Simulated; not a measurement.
How long does r²SCAN take for CHPS?

CHPS (SMILES [C-]1=P[SH+]1) has 4 atoms, and is taken here as neutral and with spin multiplicity 1. A run at the r²SCAN-D4/def2-SVP level (55 basis functions) needed 0.66 s, on 2 threads of an Arm Neoverse V2. Every run below took under ten seconds.

Neighbour distances: P–S 2.16 Å, C–S 1.88 Å, C–P 1.67 Å, S–H 1.36 Å. Single points, computed with an electronic-structure code. Each run used 2 threads of an Arm Neoverse V2.

Method     Basis                    Energy (hartree)  Wall time  Notes
r²SCAN-D4  def2-SVP (55 functions)  −777.78313        0.66 s     no search from other starts
HF         STO-3G (24 functions)    −767.89829        0.06 s

No cost ratio is given, since the runs differ in settings.

The r²SCAN-D4/def2-SVP run was launched with:
    dft run input.yaml --threads 2 --pin off --max-ram 4350MiB --events-out events.jsonl --progress --plain --runs-dir runs

Each time is the wall time of a single run on a shared host, where other jobs can slow it. The times of the program are those of a development build of December 2026. Unless noted, its times include a search for a lower state from other starts. Results belong to these settings; their convergence is not shown here.
